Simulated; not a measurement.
# Ba2O2 at 6 levels of theory: results, times and hardware

Ba2O2 has 4 atoms, and is taken here as neutral and with spin multiplicity 1. A run at the CCSD(T)/def2-TZVPP level (142 basis functions) finished in 32 s, on 4 threads of an Arm Neoverse V1, building on an earlier run. Every run below took under a minute.

Neighbour distances: Ba–Ba 3.83 Å, Ba–O 2.39 Å, O–O 1.47 Å. Single points, run with an electronic-structure code. Settings: no search from other starts; core potential; started from an earlier run. Hardware for each run: 4 threads of an Arm Neoverse V1.

| Method | Basis | Energy (hartree) | Correlation energy (hartree) | HOMO–LUMO gap (eV) | Dipole (D) | Wall time | Notes |
| --- | --- | --- | --- | --- | --- | --- | --- |
| PBE-D4 | def2-TZVP (142 functions) | −201.40715 | – | 0.65 | 0.32 | 2.4 s | also forces |
| r²SCAN-D4 | def2-TZVP (142 functions) | −201.45213 | – | 0.71 | – | 3.8 s |  |
| HSE06-D4 | def2-TZVP (142 functions) | −201.33511 | – | 0.76 | – | 2.4 s |  |
| PBE0-D4 | def2-TZVP (142 functions) | −201.34230 | – | 1.32 | – | 2.7 s |  |
| r²SCAN0-D4 | def2-TZVP (142 functions) | −201.36244 | – | 1.34 | – | 3.8 s |  |
| CCSD(T) | def2-TZVPP (142 functions) | −200.88988 | −0.88823 | – | – | 32 s | 2 frozen orbitals |

No ratio to PBE-D4/def2-TZVP is drawn for the higher levels, since the runs differ in settings.

The CCSD(T)/def2-TZVPP run was launched with `dft run in.yaml --threads 4 --pin off --events-out ev --progress --plain --max-ram 3916MiB`.

Each time is the wall time of a single run on a host shared with other jobs, which makes it rough. The program was a development build of December 2026, and later builds may differ in speed. Results belong to these settings; their convergence is not shown here.
